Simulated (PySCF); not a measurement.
# TaCl4: results and run times by method

TaCl4 has 5 atoms, and is taken here with a charge of +1 and with spin multiplicity 1. A run at the TPSSh level (104 basis functions) needed 9.6 s in PySCF, on 2 threads of an Arm Neoverse V2, building on an earlier run.

Neighbour distances: Ta–Cl 2.22 Å. Single points with forces, run with PySCF 2.14.0. Settings: Ta def2-SVP with ECP60, Cl def2-SVP (104 functions); density fitting; started from an earlier run. Each run used 2 threads of an Arm Neoverse V2.

| Method | Energy (hartree) | HOMO–LUMO gap (eV) | Wall time |
| --- | --- | --- | --- |
| PBE | −1896.50187 | 4.37 | 6.8 s |
| r²SCAN | −1897.13599 | 4.76 | 9.9 s |
| TPSSh | −1897.26901 | 5.31 | 9.6 s |
| ωB97X | −1897.20268 | 10.75 | 11 s |

No ratio to PBE is drawn for r²SCAN, TPSSh or ωB97X, because of a start from an earlier run.

The TPSSh run was launched with `OMP_NUM_THREADS=2 python run.py`.

Each time is the wall time of a single run on a shared host, where other jobs can slow it. The results hold for the settings shown, and need not be converged.
